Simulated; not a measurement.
# How long does CCSD(T) take for CH4AlFOSn?

CH4AlFOSn has 9 atoms, and is taken here as neutral and with spin multiplicity 1. A run at the CCSD(T)/def2-SVP level (106 basis functions) finished in 8.1 s, on 2 threads of an Intel Xeon 6975P-C (Granite Rapids).

Neighbour distances include: Sn–O 1.99 Å, Al–F 1.67 Å, Al–O 1.69 Å, Al–C 1.94 Å. Single points, run with an electronic-structure code. Settings: core potential. Each run used 2 threads of an Intel Xeon 6975P-C (Granite Rapids).
- PBE0 (def2-TZVPD, 252 functions; also forces): 6.0 s; energy −672.23200 hartree, HOMO–LUMO gap 4.08 eV, dipole 2.32 D
- MP2 (def2-TZVPP, 241 functions; 12 frozen orbitals): 4.5 s; energy −671.08052 hartree, correlation energy −1.04835 hartree
- CCSD(T) (def2-SVP, 106 functions; 12 frozen orbitals): 8.1 s; energy −670.39021 hartree, correlation energy −0.72163 hartree

No ratio to PBE0/def2-TZVPD is drawn for MP2/def2-TZVPP or CCSD(T)/def2-SVP, since the runs differ in settings.

Another geometry was used too. Neighbour distances include: Sn–O 2.02 Å, Al–F 1.66 Å, Al–O 1.68 Å, Al–C 1.98 Å. Single point, run with an electronic-structure code. Settings: def2-SVP (106 functions); no search from other starts; core potential. r²SCAN-D4 took 1.0 s on 2 threads of an Intel Xeon 6975P-C (Granite Rapids). Result: energy −672.15350 hartree, HOMO–LUMO gap 2.57 eV.

The CCSD(T)/def2-SVP run was launched with `dft run input.yaml --threads 2 --pin off --max-ram 4350MiB --events-out events.jsonl --progress --plain --runs-dir runs`.

Times are wall-clock times, each measured once on a host shared with other jobs, which makes it rough. The program was a development build of December 2026, and later builds may differ in speed. Unless noted, its times include a search for a lower state from other starts. The results hold for the settings shown, and need not be converged.
